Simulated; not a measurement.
# What PBE and r²SCAN cost for NaYF4

The system is a crystal of composition NaYF4. A run at the r²SCAN level (18 atoms, 4×4×3 k mesh) needed 40 s, on 1 thread of an Intel Xeon Platinum 8488C (Sapphire Rapids). Every run below took under a minute.

Cell: 18 atoms, space group P-6, edges of 5.965, 5.965 and 6.976 Å, angles of 90°, 90° and 120°, 11.94 Å³ per atom. Single points with forces, stress, populations and field gradients, run with an electronic-structure code. Settings: a 4×4×3 k mesh; no spin polarisation. Each run used 1 thread of an Intel Xeon Platinum 8488C (Sapphire Rapids).
- PBE (plane waves to 420 eV with PAW; also fields on a grid): 22 s; gap 7.74 eV, pressure 4.2 GPa, largest force 0.078 eV/Å
- r²SCAN (plane waves to 500 eV with PAW): 40 s; gap 8.59 eV, pressure 0.4 GPa, largest force 0.041 eV/Å

No ratio is drawn from the two times, since the runs differ in settings.

The r²SCAN run was launched with `dft run input.yaml --threads 1 --pin off --max-ram 2560MiB --backend cpu --events-out ev --progress --plain --runs-dir out`.

Times are wall-clock times, each measured once on a host shared with other jobs, which makes it rough. The program was a development build of December 2026, and later builds may differ in speed. Gaps are read on the k mesh, which can miss the band edges. The results hold for the settings shown, and need not be converged.
